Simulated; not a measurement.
The cost of calculations on CBrSi2

CBrSi2 (SMILES [Si]=[Si]=[C-]Br) has 4 atoms, and is taken here with a charge of −1 and with spin multiplicity 1. A run at the r²SCAN-D4/def2-SVPD level (109 basis functions) took 4.5 s, on 1 thread of an Arm Neoverse V2.

Neighbour distances: C–Br 2.20 Å, Si–Si 2.16 Å, Si–C 1.76 Å. Single points, computed with an electronic-structure code. Each run used 1 thread of an Arm Neoverse V2.

Method     Basis                      Energy (hartree)  HOMO–LUMO gap (eV)  Wall time  Notes
r²SCAN-D4  def2-SVPD (109 functions)  −3190.52322       0.53                4.5 s      no search from other starts
HF         STO-3G (41 functions)      −3152.82240       –                   0.78 s

No ratio is drawn from the two times, since the runs differ in settings.

The r²SCAN-D4/def2-SVPD run was launched with:
    dft run input.yaml --threads 1 --pin off --max-ram 2610MiB --events-out events.jsonl --progress --plain --runs-dir runs

Times are wall-clock times, each measured once on a host shared with other jobs, which makes it rough. The program was a development build of December 2026, and later builds may differ in speed. Unless noted, its times include a search for a lower state from other starts. Results belong to these settings; their convergence is not shown here.
